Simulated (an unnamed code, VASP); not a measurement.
# NaBH4: PBEsol and r²SCAN

The system is a crystal of composition NaBH4. A relaxation of cell and atoms at the r²SCAN+rVV10 level (6 atoms, 6×6×10 k mesh) took 18 min in VASP, with 1 MPI rank on an Intel Xeon.

Starting cell: 6 atoms, space group Cmmm, edges of 4.330, 4.330 and 2.563 Å, angles of 90°, 90° and 88.8°, 8.01 Å³ per atom. Relaxation of cell and atoms, computed with VASP 6.6.1. Settings: plane waves to 550 eV with PAW (B, H, Na_pv); a 6×6×10 k mesh; no spin polarisation. r²SCAN+rVV10 took 18 min with 1 MPI rank on an Intel Xeon. Result: relaxed volume 7.82 Å³/atom, gap 0.61 eV.

The time of r²SCAN+rVV10 includes a first relaxation with PBE, which took 1.7 min.

Starting cell: 6 atoms, edges of 4.286, 4.332 and 2.583 Å, angles of 89.6°, 90.3° and 87.9°, 7.99 Å³ per atom. Relaxation of cell and atoms, run with the unnamed code. Further output: fields on a grid. Settings: plane waves to 420 eV with PAW; a 4×4×6 k mesh; no spin polarisation; PBEsol. Result: relaxed volume 9.31 Å³/atom, gap 5.95 eV.

Each step of the r²SCAN+rVV10 run was launched with `mpirun -np 1 vasp_std > vasp.out`.

Times are wall-clock times, each measured once on a shared host, where other jobs can slow it. Gaps are read on the k mesh, which can miss the band edges. The results hold for the settings shown, and need not be converged.
